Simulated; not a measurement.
# The cost of calculations on Hg3H12Te3

Hg3H12Te3 has 18 atoms, and is taken here as neutral and with spin multiplicity 3, which need not be its ground state. A run at the PBE0-D4/def2-SVP level (234 basis functions) took 24 s, on 4 threads of an Arm Neoverse V2. Every run below took under a minute.

Neighbour distances: Hg–H 1.66 Å, Te–H 1.66 Å. No bond of normal length joins its 6 pieces, which come within 3.66 Å. Single points, run with an electronic-structure code. Settings: def2-SVP (234 functions); unrestricted; no search from other starts; core potential. Each one ran with 4 threads of an Arm Neoverse V2.
- PBE-D4 (started from an earlier run): 23 s; energy −1271.48837 hartree
- PBE0-D4: 24 s; energy −1271.42657 hartree

No ratio is drawn from the two times, since the runs differ in settings.

The PBE0-D4 run was launched with `dft run in.yaml --threads 4 --pin off --events-out ev --progress --plain --max-ram 4787MiB`.

Each time is the wall time of a single run on a shared host, where other jobs can slow it. The times of the program are those of a development build of December 2026. Results belong to these settings; their convergence is not shown here.
